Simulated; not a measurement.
# SiPH2O at 3 levels of theory: results, times and hardware

SiPH2O (SMILES O[SiH]=[P]) has 5 atoms, and is taken here as neutral and with spin multiplicity 2. A run at the CCSD(T)/def2-TZVP level (117 basis functions) needed 21 s, on 2 threads of an Intel Xeon at 2.7 GHz. Every run below took under a minute.

Neighbour distances: Si–P 2.07 Å, Si–O 1.65 Å, Si–H 1.49 Å, O–H 0.96 Å. Single points, computed with an electronic-structure code. Settings: unrestricted. Each one ran with 2 threads of an Intel Xeon at 2.7 GHz.

| Method | Basis | Energy (hartree) | Correlation energy (hartree) | Dipole (D) | Wall time | Notes |
| --- | --- | --- | --- | --- | --- | --- |
| PBE0 | def2-TZVPD (144 functions) | −706.97727 | – | 3.34 | 6.0 s | also forces |
| CCSD(T) | def2-TZVP (117 functions) | −706.26359 | −0.51292 | – | 21 s | 11 frozen orbitals |

No ratio is drawn from the two times, since the runs differ in settings.

Another geometry was used too. Neighbour distances: Si–P 2.07 Å, Si–O 1.63 Å, Si–H 1.46 Å, O–H 0.95 Å. Single point, run with an electronic-structure code. Settings: def2-SVP (60 functions); unrestricted; no search from other starts. r²SCAN-D4 took 1.5 s on 2 threads of an Intel Xeon at 2.7 GHz. Result: energy −706.89957 hartree.

The CCSD(T)/def2-TZVP run was launched with `dft run input.yaml --threads 2 --pin off --max-ram 4350MiB --events-out events.jsonl --progress --plain --runs-dir runs`.

Each time is the wall time of a single run on a host shared with other jobs, which makes it rough. The program was a development build of December 2026, and later builds may differ in speed. Unless noted, its times include a search for a lower state from other starts. The results hold for the settings shown, and need not be converged.
